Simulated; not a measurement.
CaPbS2: results and run times by method

The system is a crystal of composition CaPbS2. A run at the G₀W₀@PBE level (4 atoms, 4×4×2 k mesh) finished in 89 s, on 2 threads of an Arm Neoverse V1. Every run below took under five minutes.

Cell: 4 atoms, space group P4/mmm, edges of 4.137, 4.137 and 5.866 Å, angles of 90°, 25.09 Å³ per atom. Single points, computed with an electronic-structure code. Settings: no spin polarisation. Each one ran with 2 threads of an Arm Neoverse V1.

Method    Basis        k mesh  Gap (eV)  Pressure (GPa)  Wall time  Notes
PBE       PAW, 420 eV  6×6×4   0.73      0.7             5.3 s      also forces, stress and bands on a path
r²SCAN    PAW, 500 eV  6×6×4   0.98      0.0             6.9 s      also forces, stress and bands on a path
HSE06     PAW, 420 eV  4×4×4   1.14      0.0             75 s       also forces, stress and bands on a path
PBE0      PAW, 420 eV  4×4×4   1.76      0.0             75 s       also forces, stress and bands on a path
G₀W₀@PBE  PAW, 420 eV  4×4×2   0.97      –               89 s       299 empty bands; screening to 120 eV; contour deformation

No ratio to PBE is drawn for the higher levels, since the runs differ in settings. The 0.97 eV of G₀W₀@PBE is a quasiparticle gap; its starting point has 0.71 eV.

Starting cell: 4 atoms, space group P4/mmm, edges of 4.154, 4.154 and 5.891 Å, angles of 90°, 25.42 Å³ per atom. Relaxation of cell and atoms, computed with an electronic-structure code. Further output: fields on a grid. Settings: plane waves to 500 eV with PAW; a 6×6×4 k mesh; no spin polarisation. r²SCAN took 22 s on 2 threads of an Arm Neoverse V1. Result: relaxed volume 25.09 Å³/atom, gap 0.98 eV.

The G₀W₀@PBE run was launched with:
    dft run input.yaml --threads 2 --pin off --max-ram 2211MiB --backend cpu --events-out ev --progress --plain --runs-dir out

Times are wall-clock times, each measured once on a host shared with other jobs, which makes it rough. The program was a development build of December 2026, and later builds may differ in speed. Gaps are read on the k mesh, which can miss the band edges. The results hold for the settings shown, and need not be converged.
